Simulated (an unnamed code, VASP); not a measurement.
# SrTe: results and run times by method

The system is a crystal of composition SrTe. A run at the G₀W₀@PBE level (2 atoms, 4×4×4 k mesh) took 31 s in the unnamed code, on one NVIDIA H100 GPU and 2 threads of an AMD EPYC 7R13 (Zen 3).

Cell: 2 atoms, space group Fm-3m, edges of 4.742 Å, angles of 60°, 37.69 Å³ per atom. Single points, computed with the unnamed code. Settings: no spin polarisation.

| Method | Basis | k mesh | Gap (eV) | Pressure (GPa) | Wall time | Hardware | Notes |
| --- | --- | --- | --- | --- | --- | --- | --- |
| PBE | PAW, 420 eV | 4×4×4 | 1.76 | 0.3 | 0.33 s | 4 threads, Arm Neoverse V2 | also forces and stress |
| r²SCAN | PAW, 500 eV | 6×6×6 | 2.17 | 0.0 | 2.2 s | 2 threads, AMD EPYC 7R13 (Zen 3) | also forces, stress and bands on a path |
| HF | PAW, 420 eV | 4×4×4 | 7.80 | 4.0 | 18 s | 1 × NVIDIA H100 + 2 threads, AMD EPYC 7R13 (Zen 3) | also forces, stress, bands on a path and fields on a grid |
| HSE06 | PAW, 420 eV | 4×4×4 | 2.49 | −0.1 | 5.5 s | 4 threads, Arm Neoverse V2 | also forces and stress |
| PBE0 | PAW, 420 eV | 4×4×4 | 3.15 | −0.1 | 14 s | 1 × NVIDIA H100 + 2 threads, AMD EPYC 7R13 (Zen 3) | also forces, stress and bands on a path |
| G₀W₀@LDA | PAW, 420 eV | 4×4×4 | 2.81 | – | 49 s | 2 threads, Arm Neoverse V1 | 283 empty bands; screening to 140 eV; contour deformation |
| G₀W₀@PBE | PAW, 420 eV | 4×4×4 | 2.97 | – | 31 s | 1 × NVIDIA H100 + 2 threads, AMD EPYC 7R13 (Zen 3) | 1025 empty bands; screening to 300 eV; contour deformation |
| G₀W₀@r²SCAN | PAW, 500 eV | 4×4×4 | 3.20 | – | 24 s | 1 × NVIDIA H100 + 2 threads, AMD EPYC 7R13 (Zen 3) | 558 empty bands; screening to 220 eV; contour deformation |

No ratio to PBE is drawn for the higher levels, because of different hardware or settings or a very short run. The gap is 0.73 eV wider with HSE06 than with PBE. The 2.81 eV of G₀W₀@LDA is a quasiparticle gap; its starting point has 1.65 eV.

Starting cell: 2 atoms, space group Fm-3m, edges of 4.751 Å, angles of 60°, 37.92 Å³ per atom. Relaxations of cell and atoms, run with VASP 6.6.1. Settings: a 6×6×6 k mesh; no spin polarisation.

| Method | Basis | Relaxed volume (Å³/atom) | Gap (eV) | Hardware |
| --- | --- | --- | --- | --- |
| LDA | PAW (Sr_sv, Te), 500 eV | 34.90 | 1.41 | 1 MPI rank, Intel Xeon 6975P-C (Granite Rapids) |
| r²SCAN | PAW (Sr_sv, Te), 550 eV | 37.80 | 2.15 | 1 MPI rank, AMD EPYC 9R45 (Zen 5) |

Starting cell: 2 atoms, space group Fm-3m, edges of 4.742 Å, angles of 60°, 37.69 Å³ per atom. Relaxation of cell and atoms, run with the unnamed code. Settings: plane waves to 420 eV with PAW; a 4×4×4 k mesh; no spin polarisation. HSE06 took 27 s on one NVIDIA H100 GPU and 2 threads of an AMD EPYC 7R13 (Zen 3). Result: relaxed volume 37.58 Å³/atom, gap 2.48 eV.

Each step of the r²SCAN (VASP) run was launched with `mpirun -np 1 vasp_std > vasp.out`.

Times are wall-clock times, each measured once on a shared host, where other jobs can slow it. Other jobs may have used the GPU too. The times of the unnamed code are those of a development build of December 2026. Gaps are read on the k mesh, which can miss the band edges. The results hold for the settings shown, and need not be converged.
